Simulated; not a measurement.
C9H15NO at 3 levels of theory: results, times and hardware

C9H15NO has 26 atoms, and is taken here with a charge of +1 and with spin multiplicity 2. A run at the PBE0-D4/def2-TZVP level (431 basis functions) finished in 60 s, on 4 threads of an Arm Neoverse V1. Every run below took under five minutes.

Neighbour distances include: C–O 1.44 Å, C–N 1.37 to 1.46 Å, C–C 1.37 to 1.53 Å, O–H 0.98 Å. Single points, run with an electronic-structure code. Settings: def2-TZVP (431 functions); unrestricted; no search from other starts. Each run used 4 threads of an Arm Neoverse V1.

Method     Energy (hartree)  Wall time  Notes
PBE-D4     −481.25846        18 s       started from an earlier run
revPBE-D4  −481.78592        18 s       started from an earlier run
PBE0-D4    −481.30068        60 s

No ratio to PBE-D4 is drawn for PBE0-D4, since the runs differ in settings.

The PBE0-D4 run was launched with:
    dft run in.yaml --threads 4 --pin off --events-out ev --progress --plain --max-ram 6963MiB

Times are wall-clock times, each measured once on a host shared with other jobs, which makes it rough. The times of the program are those of a development build of December 2026. Results belong to these settings; their convergence is not shown here.
